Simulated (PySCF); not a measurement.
# What OLYP and PBE0 cost for C5H7Cl2

C5H7Cl2 (SMILES C[CH+]C=CC(Cl)Cl) has 14 atoms, and is taken here with a charge of +1 and with spin multiplicity 1. A TDDFT calculation at the PBE0/def2-SVPD level (210 basis functions) finished in 48 s in PySCF, on 1 thread of an Arm Neoverse N1.

Neighbour distances: C–Cl 1.75 to 1.84 Å, C–C 1.37 to 1.47 Å, C–H 1.08 to 1.10 Å. TDDFT calculations with polarisability, computed with PySCF 2.14.0 (with in-house routines). Settings: def2-SVPD (210 functions); density fitting.

| Method | Lowest singlet excitation (eV) | HOMO–LUMO gap (eV) | Wall time | Hardware | Notes |
| --- | --- | --- | --- | --- | --- |
| OLYP | 3.14 | 2.86 | 18 s | 1 thread, Intel Xeon Platinum 8375C (Ice Lake) | 1 singlet and 2 triplets; Tamm–Dancoff; continuum solvent, chloroform |
| PBE0 | 3.66 | 4.61 | 48 s | 1 thread, Arm Neoverse N1 | 6 singlets and 2 triplets |

No ratio is drawn from the two times, since the runs differ in hardware and settings.

Each time is the wall time of a single run on a shared host, where other jobs can slow it. Results belong to these settings; their convergence is not shown here.
